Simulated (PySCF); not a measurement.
# C4H6O3 at 2 levels of theory: results, times and hardware

C4H6O3 (SMILES COC=COC=O) has 13 atoms, and is taken here as neutral and with spin multiplicity 1. An NMR calculation at the PBE0/pcSseg-1 level (149 basis functions) finished in 22 s in PySCF, on 1 thread of an Intel Xeon Platinum 8375C (Ice Lake). Every run below took under a minute.

Neighbour distances: C–O 1.20 to 1.41 Å, C–C 1.33 Å, C–H 1.08 to 1.10 Å. NMR calculations with field gradients, computed with PySCF 2.14.0 (with in-house routines). Settings: density fitting.

| Method | Basis | Mean C shielding (ppm) | Mean H shielding (ppm) | HOMO–LUMO gap (eV) | Wall time | Hardware | Notes |
| --- | --- | --- | --- | --- | --- | --- | --- |
| B97-D | pcSseg-0 (75 functions) | 66.4 | 27.35 | 4.31 | 17 s | 1 thread, Intel Xeon Platinum 8488C (Sapphire Rapids) | also a triplet excitation |
| PBE0 | pcSseg-1 (149 functions) | 64.2 | 26.05 | 6.49 | 22 s | 1 thread, Intel Xeon Platinum 8375C (Ice Lake) | also fields on a grid |

No cost ratio is given, since the runs differ in hardware and settings.

Times are wall-clock times, each measured once on a host shared with other jobs, which makes it rough. Results belong to these settings; their convergence is not shown here.
